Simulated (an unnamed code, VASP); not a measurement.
The cost of calculations on Cs3GaF6

The system is a crystal of composition Cs3GaF6. A run at the PBE0 level (10 atoms, 4×4×4 k mesh) finished in 32 s in the unnamed code, on 4 threads of an AMD EPYC 9R45 (Zen 5).

Starting cell: 10 atoms, space group Fm-3m, edges of 6.681 Å, angles of 60°, 21.08 Å³ per atom. Relaxations of cell and atoms, run with VASP 6.6.1. Settings: plane waves to 600 eV with PAW (Cs_sv, F, Ga_d); no spin polarisation.

Method  k mesh  Relaxed volume (Å³/atom)  Gap (eV)
PBEsol  4×4×4   20.42                     6.01
r²SCAN  6×6×6   20.72                     6.95

Another cell: 10 atoms, space group Fm-3m, edges of 6.645 Å, angles of 60°, 20.74 Å³ per atom. Single points with forces, stress, DOS, Bader charges, populations and fields on a grid, computed with the unnamed code. Settings: no spin polarisation. Each one ran with 4 threads of an AMD EPYC 9R45 (Zen 5).

Method  Basis                         k mesh  Gap (eV)  Pressure (GPa)  Largest force (eV/Å)  Wall time  Notes
r²SCAN  PAW (an earlier set), 500 eV  6×6×6   6.98      0.0             0.000                 15 s       also bands on a path
PBE0    PAW (an earlier set), 420 eV  4×4×4   8.87      0.8             0.026                 32 s

No ratio is drawn from the two times, since the runs differ in settings.

The PBE0 run was launched with:
    dft run input.yaml --threads 4 --pin off --max-ram 10240MiB --backend cpu --events-out ev --progress --plain --runs-dir out

Times are wall-clock times, each measured once on a shared host, where other jobs can slow it. The times of the unnamed code are those of a development build of December 2026. Gaps are read on the k mesh, which can miss the band edges. Results belong to these settings; their convergence is not shown here.
